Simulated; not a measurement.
# The cost of calculations on InBH2Cl2

InBH2Cl2 has 6 atoms, and is taken here as neutral and with spin multiplicity 1. A run at the r²SCAN-D4/def2-SVP level (86 basis functions) needed 5.7 s, on 1 thread of an AMD EPYC (Zen 3). Every run below took under ten seconds.

Neighbour distances: In–Cl 2.44 to 2.87 Å, B–Cl 1.67 Å, B–H 1.17 Å. Single points, computed with an electronic-structure code. Each run used 1 thread of an AMD EPYC (Zen 3).

| Method | Basis | Energy (hartree) | Wall time | Notes |
| --- | --- | --- | --- | --- |
| r²SCAN-D4 | def2-SVP (86 functions) | −1136.35354 | 5.7 s | no search from other starts; core potential |
| HF | STO-3G (52 functions) | −6617.64228 | 2.3 s |  |

No ratio is drawn from the two times, since the runs differ in settings.

The r²SCAN-D4/def2-SVP run was launched with `dft run input.yaml --threads 1 --pin off --max-ram 2610MiB --events-out events.jsonl --progress --plain --runs-dir runs`.

Times are wall-clock times, each measured once on a host shared with other jobs, which makes it rough. The program was a development build of December 2026, and later builds may differ in speed. Unless noted, its times include a search for a lower state from other starts. Results belong to these settings; their convergence is not shown here.
